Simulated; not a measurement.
# NaSiH3SO: results and run times by method

NaSiH3SO (SMILES O=[SiH][SH+][NaH-]) has 7 atoms, and is taken here as neutral and with spin multiplicity 1. A run at the r²SCAN-D4/def2-SVP level (80 basis functions) took 1.6 s, on 2 threads of an Arm Neoverse V1. Every run below took under ten seconds.

Neighbour distances include: Si–S 2.13 Å, Na–S 2.92 Å, Si–O 1.50 Å, S–H 1.32 Å. Single points, run with an electronic-structure code. Each one ran with 2 threads of an Arm Neoverse V1.
- r²SCAN-D4 (def2-SVP, 80 functions; no search from other starts): 1.6 s; energy −926.51112 hartree
- HF (STO-3G, 35 functions): 0.12 s; energy −914.04354 hartree

No ratio is drawn from the two times, since the runs differ in settings.

The r²SCAN-D4/def2-SVP run was launched with `dft run input.yaml --threads 2 --pin off --max-ram 4350MiB --events-out events.jsonl --progress --plain --runs-dir runs`.

Times are wall-clock times, each measured once on a shared host, where other jobs can slow it. The program was a development build of December 2026, and later builds may differ in speed. Unless noted, its times include a search for a lower state from other starts. Results belong to these settings; their convergence is not shown here.
